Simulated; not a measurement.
Timings for C6H4F3: PBE, B2PLYP and more

C6H4F3 (SMILES FC1=C[CH+]CC(F)=C1F) has 13 atoms, and is taken here with a charge of +1 and with spin multiplicity 1. A run at the B2PLYP/def2-TZVPP level took 30 s, on 4 threads of an Intel Xeon at 2.5 GHz (Skylake/Cascade Lake). Every run below took under a minute.

Neighbour distances: C–F 1.29 to 1.30 Å, C–C 1.35 to 1.47 Å, C–H 1.08 to 1.10 Å. Single points, computed with an electronic-structure code. Settings: def2-TZVPP. Each run used 4 threads of an Intel Xeon at 2.5 GHz (Skylake/Cascade Lake).

Method     Energy (hartree)  Wall time  Notes
LDA        −526.46732        5.5 s
PBE-D4     −529.90655        8.7 s
r²SCAN-D4  −530.21473        14 s
B3LYP-D4   −530.47891        12 s
PBE0-D4    −529.91363        12 s
ωB97M-V    −530.30466        28 s
B2PLYP     −530.09795        30 s       9 frozen orbitals

At the same numerical settings on the same kind of machine, r²SCAN-D4 took about 1.6 times as long as PBE-D4, ωB97M-V about 3.2 times and B2PLYP about 3.5 times.

The B2PLYP run was launched with:
    dft run input.yaml --threads 4 --pin off --max-ram 10240MiB --backend cpu --events-out ev --progress --plain --runs-dir out

Each time is the wall time of a single run on a shared host, where other jobs can slow it. The times of the program are those of a development build of December 2026. Unless noted, its times include a search for a lower state from other starts. Results belong to these settings; their convergence is not shown here.
